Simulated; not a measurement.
# What ωB97 and B97 cost for MoSCl3F

MoSCl3F has 6 atoms, and is taken here with a charge of +1 and with spin multiplicity 2. A run at the B97/x2c-TZVPPall level (278 basis functions) needed 76 s, on 4 threads of an Intel Xeon 6975P-C (Granite Rapids). Every run below took under five minutes.

Neighbour distances: Mo–Cl 2.09 Å, Mo–S 1.89 Å, Mo–F 1.70 Å. The geometry need not be a minimum. Single point, computed with an electronic-structure code. Settings: def2-TZVPP (255 functions); unrestricted; core potential. ωB97 took 65 s on 4 threads of an Intel Xeon 6975P-C (Granite Rapids). Result: energy −1946.59118 hartree.

Another geometry was used too. Neighbour distances: Mo–Cl 2.16 to 2.33 Å, Mo–S 2.03 Å, Mo–F 1.85 Å. The geometry need not be a minimum. Single point, computed with an electronic-structure code. Settings: x2c-TZVPPall (278 functions); unrestricted. B97 took 76 s on 4 threads of an Intel Xeon 6975P-C (Granite Rapids). Result: energy −5932.08817 hartree.

The B97/x2c-TZVPPall run was launched with `dft run in.yaml --threads 4 --pin off --events-out ev --progress --plain --max-ram 11315MiB`.

Each time is the wall time of a single run on a shared host, where other jobs can slow it. The program was a development build of December 2026, and later builds may differ in speed. Unless noted, its times include a search for a lower state from other starts. The results hold for the settings shown, and need not be converged.
